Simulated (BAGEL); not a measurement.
# How long does B3LYP take for C2H4NO?

C2H4NO has 8 atoms, and is taken here with a charge of −1 and with spin multiplicity 1. A run at the B3LYP/6-311+G** level (112 basis functions) needed 8.1 s in BAGEL, on 1 thread of an Arm Neoverse V1.

Neighbour distances include: N–O 1.27 Å, C–N 1.36 Å, C–C 1.35 Å, N–H 1.03 Å. Single points, run with BAGEL 1.2.2. Settings: 6-311+G** (112 functions); density fitting with qzvpp-jkfit. Hardware for each run: 1 thread of an Arm Neoverse V1.

| Method | Energy (hartree) | HOMO–LUMO gap (eV) | Wall time |
| --- | --- | --- | --- |
| HF | −207.30336 | 6.04 | 1.3 s |
| B3LYP | −208.58313 | 2.06 | 8.1 s |
| PBE0 | −208.33551 | 2.40 | 7.5 s |

No ratio to HF is drawn for B3LYP or PBE0, because of a very short run. The highest filled level lies above zero in at least one run, where the extra charge is then held only by the finite basis.

The B3LYP run was launched with `BAGEL_NUM_THREADS=1 BAGEL dft.json > dft.out`.

Each time is the wall time of a single run on a host shared with other jobs, which makes it rough. The results hold for the settings shown, and need not be converged.
